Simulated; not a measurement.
# Timings for CH5GaO: r²SCAN and PBE0

CH5GaO (SMILES [CH3][GaH][OH]) has 8 atoms, and is taken here as neutral and with spin multiplicity 3, which need not be its ground state. A run at the PBE0/def2-TZVPD level (176 basis functions) took 28 s, on 2 threads of an Intel Xeon at 2.5 GHz (Skylake/Cascade Lake). Every run below took under a minute.

Neighbour distances include: Ga–O 1.79 Å, Ga–C 1.96 Å, Ga–H 1.56 Å, O–H 0.96 Å. Single point, run with an electronic-structure code. Settings: def2-TZVPD (176 functions); unrestricted. PBE0 took 28 s on 2 threads of an Intel Xeon at 2.5 GHz (Skylake/Cascade Lake). Result: energy −2040.68109 hartree.

Another geometry was used too. Neighbour distances include: Ga–O 1.72 Å, Ga–C 2.02 Å, Ga–H 1.57 Å, O–H 0.95 Å. Single point, computed with an electronic-structure code. Settings: def2-SVP (85 functions); unrestricted; no search from other starts. r²SCAN-D4 took 5.7 s on 2 threads of an Intel Xeon at 2.5 GHz (Skylake/Cascade Lake). Result: energy −2040.61740 hartree.

The PBE0/def2-TZVPD run was launched with `dft run input.yaml --threads 2 --pin off --max-ram 4350MiB --events-out events.jsonl --progress --plain --runs-dir runs`.

Each time is the wall time of a single run on a host shared with other jobs, which makes it rough. The program was a development build of December 2026, and later builds may differ in speed. Unless noted, its times include a search for a lower state from other starts. Results belong to these settings; their convergence is not shown here.
